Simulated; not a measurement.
# TiSnO4: results and run times by method

The system is a periodic cell of composition TiSnO4. A run at the HSE06 level (72 atoms, 1×1×1 k mesh) took 4.7 min, on 7 threads of an Arm Neoverse V2. Every run below took under five minutes.

Cell: 72 atoms, edges of 9.361, 9.359 and 9.258 Å, angles of 90°, 11.27 Å³ per atom. Single point with forces, populations and analysis of states, run with an electronic-structure code. Settings: plane waves to 420 eV with PAW; a 1×1×1 k mesh; no spin polarisation. HSE06 took 4.7 min on 7 threads of an Arm Neoverse V2. Result: gap 3.64 eV, largest force 0.249 eV/Å.

Starting cell: 72 atoms, space group P1, edges of 9.360, 9.360 and 9.226 Å, angles of 90°, 11.23 Å³ per atom. Relaxation of the atoms and part of the cell, run with an electronic-structure code. Further output: populations. Settings: plane waves to 420 eV with PAW; a 1×1×1 shifted k mesh; no spin polarisation; symmetry off. PBEsol took 1.8 min on 7 threads of an Arm Neoverse V2. Result: relaxed volume 11.27 Å³/atom, gap 2.26 eV.

The HSE06 run was launched with `dft run in.yaml --threads 7 --pin off --max-ram 26600MiB --runs-dir r --events-out ev --progress --plain`.

Times are wall-clock times, each measured once on a host shared with other jobs, which makes it rough. The program was a development build of December 2026, and later builds may differ in speed. Gaps are read on the k mesh, which can miss the band edges. Results belong to these settings; their convergence is not shown here.
